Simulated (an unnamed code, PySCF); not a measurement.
C2H6BiBr: results and run times by method

C2H6BiBr has 10 atoms, and is taken here as neutral and with spin multiplicity 1. A run at the CCSD(T)/def2-SVP level (116 basis functions) finished in 12 s in the unnamed code, on 4 threads of an Arm Neoverse V2, building on an earlier run.

Neighbour distances: Bi–Br 2.64 Å, C–Bi 2.27 Å, C–H 1.10 Å. Single points, computed with the unnamed code. Settings: no search from other starts; core potential; started from an earlier run. Hardware for each run: 4 threads of an Arm Neoverse V2.

Method      Basis                      Energy (hartree)  Correlation energy (hartree)  HOMO–LUMO gap (eV)  Wall time  Notes
BLYP-D4     def2-TZVP (196 functions)  −2868.65474       –                             3.63                2.3 s
revPBE-D4   def2-TZVP (196 functions)  −2868.54611       –                             3.74                1.8 s
r²SCAN-D4   def2-TZVP (196 functions)  −2868.72676       –                             4.14                4.4 s
B3LYP-D4    def2-TZVP (196 functions)  −2868.81452       –                             5.06                2.7 s
PBE0-D4     def2-TZVP (196 functions)  −2868.29921       –                             5.49                2.6 s
r²SCAN0-D4  def2-TZVP (196 functions)  −2868.65855       –                             5.76                4.5 s
MP2         def2-TZVP (196 functions)  −2866.32870       −1.06111                      –                   2.6 s      15 frozen orbitals
RPA@PBE     def2-TZVP (196 functions)  −2866.76667       −1.55309                      –                   4.4 s      15 frozen orbitals
CCSD(T)     def2-SVP (116 functions)   −2865.55574       −0.70480                      –                   12 s       15 frozen orbitals

No ratio to BLYP-D4/def2-TZVP is drawn for the higher levels, because of different settings or a start from an earlier run.

Another geometry was used too. Neighbour distances: Bi–Br 2.61 Å, C–Bi 2.26 Å, C–H 1.08 Å. Single points, run with PySCF 2.14.0. Settings: def2-SVP (116 functions); core potential. Each one ran with 1 thread of an Intel Xeon at 2.7 GHz.

Method  Energy (hartree)  Correlation energy (hartree)  HOMO–LUMO gap (eV)  Dipole (D)  Notes
SVWN5   −2863.67923       –                             3.66                3.24        also forces
TPSS    −2868.14236       –                             3.92                3.44        also forces
HF      −2864.84993       –                             10.94               4.04        also forces
PBE0    −2867.87542       –                             5.60                3.55        also forces
CCSD    −2865.53408       −0.68415                      –                   –           15 frozen orbitals

The CCSD(T)/def2-SVP run was launched with:
    dft run in.yaml --threads 4 --pin off --events-out ev --progress --plain --max-ram 3916MiB

Times are wall-clock times, each measured once on a shared host, where other jobs can slow it. The unnamed code was a development build of December 2026, and later builds may differ in speed. Results belong to these settings; their convergence is not shown here.
